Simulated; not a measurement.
# Timings for C3H8Si: PBE, PBE0 and more

C3H8Si has 12 atoms, and is taken here with a charge of +1 and with spin multiplicity 2. A run at the PBE0-D4/def2-TZVP level (178 basis functions) needed 7.0 s, on 4 threads of an Intel Xeon at 2.5 GHz, building on an earlier run. Every run below took under ten seconds.

Neighbour distances: Si–C 1.90 Å, C–C 1.34 to 1.49 Å, Si–H 1.49 to 1.50 Å, C–H 1.09 to 1.10 Å. Single points, run with an electronic-structure code. Settings: def2-TZVP (178 functions); unrestricted; no search from other starts; started from an earlier run. Each run used 4 threads of an Intel Xeon at 2.5 GHz.

| Method | Energy (hartree) | Wall time |
| --- | --- | --- |
| PBE-D4 | −407.99168 | 5.5 s |
| r²SCAN-D4 | −408.20697 | 8.0 s |
| PBE0-D4 | −408.03896 | 7.0 s |

No ratio to PBE-D4 is drawn for r²SCAN-D4 or PBE0-D4, because of a start from an earlier run.

The PBE0-D4 run was launched with `dft run in.yaml --threads 4 --pin off --events-out ev --progress --plain --max-ram 3916MiB`.

Times are wall-clock times, each measured once on a host shared with other jobs, which makes it rough. The times of the program are those of a development build of December 2026. Results belong to these settings; their convergence is not shown here.
